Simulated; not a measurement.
# Timings for Rb2KLuCl6: PBE and r²SCAN

The system is a crystal of composition Rb2KLuCl6. A run at the r²SCAN level (10 atoms, 4×4×4 k mesh) took 57 s, on 2 threads of an Arm Neoverse N1. Every run below took under a minute.

Cell: 10 atoms, space group Fm-3m, edges of 7.884 Å, angles of 60°, 34.65 Å³ per atom. Single points with forces, stress, Bader charges and fields on a grid, run with an electronic-structure code. Settings: plane waves to 500 eV with PAW; a 4×4×4 k mesh; no spin polarisation. Hardware for each run: 2 threads of an Arm Neoverse N1.
- PBE: 50 s; gap 4.77 eV, pressure 0.2 GPa, largest force 0.083 eV/Å
- r²SCAN: 57 s; gap 5.48 eV, pressure −0.6 GPa, largest force 0.028 eV/Å

No ratio is drawn from the two times, since the runs differ in settings. From PBE to r²SCAN the gap goes from 4.77 to 5.48 eV.

The r²SCAN run was launched with `dft run input.yaml --threads 2 --pin off --max-ram 4096MiB --backend cpu --events-out ev --progress --plain --runs-dir out`.

Times are wall-clock times, each measured once on a host shared with other jobs, which makes it rough. The program was a development build of December 2026, and later builds may differ in speed. Gaps are read on the k mesh, which can miss the band edges. The results hold for the settings shown, and need not be converged.
